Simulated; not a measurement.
# Timings for C5H6GeN2: HF and r²SCAN

C5H6GeN2 (SMILES C#Cc1c[c]([GeH3])n[nH]1) has 14 atoms, and is taken here as neutral and with spin multiplicity 1. A run at the r²SCAN-D4/def2-SVP level (160 basis functions) finished in 3.9 s, on 2 threads of an Arm Neoverse V2. Every run below took under ten seconds.

Neighbour distances include: Ge–C 1.93 Å, N–N 1.33 Å, C–N 1.33 to 1.36 Å, C–C 1.20 to 1.40 Å. Single points, run with an electronic-structure code. Each run used 2 threads of an Arm Neoverse V2.

| Method | Basis | Energy (hartree) | HOMO–LUMO gap (eV) | Wall time | Notes |
| --- | --- | --- | --- | --- | --- |
| r²SCAN-D4 | def2-SVP (160 functions) | −2379.88669 | 4.64 | 3.9 s | no search from other starts |
| HF | STO-3G (59 functions) | −2349.65552 | – | 0.46 s |  |

No cost ratio is given, since the runs differ in settings.

The r²SCAN-D4/def2-SVP run was launched with `dft run input.yaml --threads 2 --pin off --max-ram 5220MiB --events-out events.jsonl --progress --plain --runs-dir runs`.

Each time is the wall time of a single run on a shared host, where other jobs can slow it. The program was a development build of December 2026, and later builds may differ in speed. Unless noted, its times include a search for a lower state from other starts. Results belong to these settings; their convergence is not shown here.
